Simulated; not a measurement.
How long does CCSD(T) take for C6H5NOS?

C6H5NOS (SMILES N#Cc1sccc1CO) has 14 atoms, and is taken here as neutral and with spin multiplicity 1. A run at the CCSD(T)/def2-SVP level (155 basis functions) took 40 s, on 4 threads of an Arm Neoverse V2. Every run below took under a minute.

Neighbour distances include: C–S 1.71 to 1.73 Å, C–O 1.40 Å, C–N 1.16 Å, C–C 1.37 to 1.50 Å. Single points, computed with an electronic-structure code. Each one ran with 4 threads of an Arm Neoverse V2.

Method   Basis                       Energy (hartree)  Correlation energy (hartree)  Wall time  Notes
MP2      def2-TZVPP (360 functions)  −758.62178        −1.54504                      11 s       13 frozen orbitals
CCSD(T)  def2-SVP (155 functions)    −757.87204        −1.34808                      40 s       13 frozen orbitals

No cost ratio is given, since the runs differ in settings.

Another geometry was used too. Neighbour distances include: C–S 1.71 to 1.74 Å, C–O 1.41 Å, C–N 1.15 Å, C–C 1.36 to 1.50 Å. Single point, computed with an electronic-structure code. Settings: def2-SVP (155 functions); no search from other starts. r²SCAN-D4 took 1.9 s on 4 threads of an Arm Neoverse V2. Result: energy −759.16030 hartree.

The CCSD(T)/def2-SVP run was launched with:
    dft run input.yaml --threads 4 --pin off --max-ram 7830MiB --events-out events.jsonl --progress --plain --runs-dir runs

Each time is the wall time of a single run on a host shared with other jobs, which makes it rough. The times of the program are those of a development build of December 2026. Unless noted, its times include a search for a lower state from other starts. The results hold for the settings shown, and need not be converged.
